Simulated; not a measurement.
# CH3BeITe: results and run times by method

CH3BeITe (SMILES C=[Te+][BeH-][I]) has 7 atoms, and is taken here as neutral and with spin multiplicity 1. A run at the r²SCAN-D4/def2-SVP level (90 basis functions) needed 9.3 s, on 1 thread of an AMD EPYC (Zen 3). Every run below took under ten seconds.

Neighbour distances include: C–Te 1.96 Å, Be–I 2.28 Å, Be–Te 2.36 Å, C–H 1.08 Å. Single points, computed with an electronic-structure code. Hardware for each run: 1 thread of an AMD EPYC (Zen 3).

| Method | Basis | Energy (hartree) | Wall time | Notes |
| --- | --- | --- | --- | --- |
| r²SCAN-D4 | def2-SVP (90 functions) | −620.50191 | 9.3 s | no search from other starts; core potential |
| HF | STO-3G (67 functions) | −13451.41781 | 4.2 s |  |

No ratio is drawn from the two times, since the runs differ in settings. A busy host probably lengthened the run of r²SCAN-D4/def2-SVP.

The r²SCAN-D4/def2-SVP run was launched with `dft run input.yaml --threads 1 --pin off --max-ram 2610MiB --events-out events.jsonl --progress --plain --runs-dir runs`.

Times are wall-clock times, each measured once on a host shared with other jobs, which makes it rough. The times of the program are those of a development build of December 2026. Unless noted, its times include a search for a lower state from other starts. Results belong to these settings; their convergence is not shown here.
